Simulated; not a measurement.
# The cost of calculations on ZrAu2

The system is a crystal of composition ZrAu2. A relaxation of cell and atoms at the r²SCAN level (3 atoms, 18×18×18 k mesh) needed 5.1 min, on 1 thread of an Arm Neoverse V2.

Starting cell: 3 atoms, space group I4/mmm, edges of 5.086 Å, angles of 138.9°, 138.9° and 59.5°, 18.76 Å³ per atom. Relaxations of cell and atoms, computed with an electronic-structure code. Settings: an 18×18×18 k mesh; no spin polarisation. Each run used 1 thread of an Arm Neoverse V2.
- PBE (plane waves to 420 eV with PAW; also fields on a grid): 4.7 min; relaxed volume 19.07 Å³/atom, no gap
- r²SCAN (plane waves to 500 eV with PAW): 5.1 min; relaxed volume 18.75 Å³/atom, no gap

No ratio is drawn from the two times, since the runs differ in settings.

The r²SCAN run was launched with `dft run input.yaml --threads 1 --pin off --max-ram 2560MiB --backend cpu --events-out ev --progress --plain --runs-dir out`.

Each time is the wall time of a single run on a host shared with other jobs, which makes it rough. The program was a development build of December 2026, and later builds may differ in speed. Results belong to these settings; their convergence is not shown here.
